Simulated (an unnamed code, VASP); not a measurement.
# Sr2SiO3Cl2 at 2 levels of theory: results, times and hardware

The system is a periodic cell of composition Sr2SiO3Cl2. A run at the r²SCAN level (32 atoms, 3×3×3 k mesh) took 2.1 min in the unnamed code, on 1 thread of an Arm Neoverse V2.

Cell: 32 atoms, space group I4/m, edges of 9.337 Å, angles of 105.6°, 105.6° and 117.6°, 19.28 Å³ per atom. Single points with forces, stress, populations and field gradients, computed with the unnamed code. Settings: a 3×3×3 k mesh; no spin polarisation. Each run used 1 thread of an Arm Neoverse V2.
- PBE (plane waves to 420 eV with PAW): 72 s; gap 5.12 eV, pressure −0.2 GPa, largest force 0.064 eV/Å
- r²SCAN (plane waves to 500 eV with PAW): 2.1 min; gap 5.77 eV, pressure −2.5 GPa, largest force 0.535 eV/Å

No cost ratio is given, since the runs differ in settings.

The cell is the same as above. Single point with forces, stress and field gradients, run with VASP 6.6.1. Settings: plane waves to 580 eV with PAW (Cl, O, Si, Sr_sv); a 3×3×3 k mesh; no spin polarisation; r²SCAN. Result: gap 5.77 eV, pressure −2.4 GPa, largest force 0.483 eV/Å.

The r²SCAN (unnamed code) run was launched with `dft run input.yaml --threads 1 --pin off --max-ram 2560MiB --backend cpu --events-out ev --progress --plain --runs-dir out`.

Each time is the wall time of a single run on a shared host, where other jobs can slow it. The unnamed code was a development build of December 2026, and later builds may differ in speed. Gaps are read on the k mesh, which can miss the band edges. The results hold for the settings shown, and need not be converged.
